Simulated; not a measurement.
# The cost of calculations on Ti3Zn2O8

The system is a crystal of composition Ti3Zn2O8. A run at the r²SCAN level (13 atoms, 5×5×5 k mesh) finished in 76 s, on 1 thread of an Intel Xeon Platinum 8259CL (Cascade Lake). Every run below took under five minutes.

Cell: 13 atoms, space group C2/m, edges of 6.044, 6.044 and 5.017 Å, angles of 109.4°, 109.4° and 59.4°, 11.22 Å³ per atom. Single points with forces, stress, populations, fields on a grid and field gradients, computed with an electronic-structure code. Settings: a 5×5×5 k mesh; no spin polarisation. Each one ran with 1 thread of an Intel Xeon Platinum 8259CL (Cascade Lake).
- PBE (plane waves to 420 eV with PAW): 36 s; gap 2.42 eV, pressure −1.3 GPa, largest force 0.159 eV/Å
- r²SCAN (plane waves to 500 eV with PAW): 76 s; gap 2.78 eV, pressure −6.6 GPa, largest force 0.332 eV/Å

No ratio is drawn from the two times, since the runs differ in settings.

The r²SCAN run was launched with `dft run input.yaml --threads 1 --pin off --max-ram 3072MiB --backend cpu --events-out ev --progress --plain --runs-dir out`.

Times are wall-clock times, each measured once on a shared host, where other jobs can slow it. The program was a development build of December 2026, and later builds may differ in speed. Gaps are read on the k mesh, which can miss the band edges. The results hold for the settings shown, and need not be converged.
